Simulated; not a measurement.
# What HF and r²SCAN cost for SnSiNH3

SnSiNH3 (SMILES [NH2][Sn]#[SiH]) has 6 atoms, and is taken here as neutral and with spin multiplicity 1. A run at the r²SCAN-D4/def2-SVP level (73 basis functions) took 1.3 s, on 2 threads of an Arm Neoverse V1. Every run below took under ten seconds.

Neighbour distances: Sn–Si 2.60 Å, Sn–N 2.05 Å, Si–H 1.52 Å, N–H 1.01 Å. Single points, run with an electronic-structure code. Each run used 2 threads of an Arm Neoverse V1.
- r²SCAN-D4 (def2-SVP, 73 functions; no search from other starts; core potential): 1.3 s; energy −560.16233 hartree
- HF (STO-3G, 44 functions): 0.36 s; energy −6304.28371 hartree

No cost ratio is given, since the runs differ in settings.

The r²SCAN-D4/def2-SVP run was launched with `dft run input.yaml --threads 2 --pin off --max-ram 4350MiB --events-out events.jsonl --progress --plain --runs-dir runs`.

Times are wall-clock times, each measured once on a shared host, where other jobs can slow it. The program was a development build of December 2026, and later builds may differ in speed. Unless noted, its times include a search for a lower state from other starts. Results belong to these settings; their convergence is not shown here.
